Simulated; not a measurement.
# How long does full CI take for MgAlH3?

MgAlH3 has 5 atoms, and is taken here as neutral and with spin multiplicity 1. A run at the full CI/6-31G level (32 basis functions) finished in 55 s, on 1 thread of an Intel Xeon Platinum 8581C (Emerald Rapids). Every run below took under a minute.

Neighbour distances: Mg–Al 2.74 Å, Al–H 1.60 Å, Mg–H 1.87 Å. The geometry need not be a minimum. Single points, computed with an electronic-structure code. Hardware for each run: 1 thread of an Intel Xeon Platinum 8581C (Emerald Rapids).

| Method | Basis | Energy (hartree) | Correlation energy (hartree) | HOMO–LUMO gap (eV) | Dipole (D) | Wall time | Notes |
| --- | --- | --- | --- | --- | --- | --- | --- |
| PBE | 6-31G (32 functions) | −443.93668 | – | 2.34 | – | 0.45 s |  |
| revPBE | 6-31G (32 functions) | −444.11410 | – | – | – | 0.48 s |  |
| r²SCAN | 6-31G (32 functions) | −444.14727 | – | – | 0.27 | 1.1 s | also forces |
| HF | 6-31G* (44 functions) | −443.19805 | – | 8.52 | 0.27 | 0.33 s | also forces |
| B3LYP | 6-31G (32 functions) | −444.25734 | – | – | – | 0.51 s |  |
| PBE0 | 6-31G (32 functions) | −443.98289 | – | 3.98 | 0.27 | 0.66 s | also forces |
| r²SCANh | 6-31G (32 functions) | −444.14344 | – | – | – | 1.0 s |  |
| B2PLYP | 6-31G (32 functions) | −443.94657 | – | – | – | 0.75 s | 10 frozen orbitals |
| MP2 | def2-SVP (51 functions) | −443.17499 | −0.09901 | – | – | 0.78 s | 10 frozen orbitals; unrestricted; also forces |
| RPA@PBE | 6-31G (32 functions) | −443.30718 | −0.14807 | – | – | 0.63 s | 10 frozen orbitals |
| SC-NEVPT2(2,2) | 6-31G (32 functions) | −443.23450 | – | – | – | 0.57 s | frozen core |
| CCSD(T) | 6-31G (32 functions) | −443.25570 | −0.08245 | – | – | 0.42 s | 10 frozen orbitals; also forces |
| BCCD(T) | 6-31G (32 functions) | −443.25572 | −0.08246 | – | – | 0.30 s | 10 frozen orbitals |
| CCSDT | 6-31G (32 functions) | −443.25629 | −0.08303 | – | – | 2.1 s | 10 frozen orbitals; also forces |
| CCSDT(Q) | 6-31G (32 functions) | −443.25635 | −0.08309 | – | – | 0.72 s | 10 frozen orbitals |
| CCSDTQ | 6-31G (32 functions) | −443.25638 | −0.08312 | – | – | 8.0 s | 10 frozen orbitals |
| full CI | 6-31G (32 functions) | −443.25639 | – | – | – | 55 s | 10 frozen orbitals |

At the same numerical settings on the same kind of machine, CCSDTQ/6-31G took about 7.9 times as long as r²SCANh/6-31G, and full CI/6-31G about 53 times. No ratio to r²SCANh/6-31G is drawn for the other higher levels, because of different settings or a very short run. CCSDTQ/6-31G lies 0.68 millihartree below CCSD(T)/6-31G.

The full CI/6-31G run was launched with `dft run in.yaml --threads 1 --pin off --events-out ev --progress --plain --max-ram 2393MiB`.

Each time is the wall time of a single run on a host shared with other jobs, which makes it rough. The times of the program are those of a development build of December 2026. Unless noted, its times include a search for a lower state from other starts. Results belong to these settings; their convergence is not shown here.
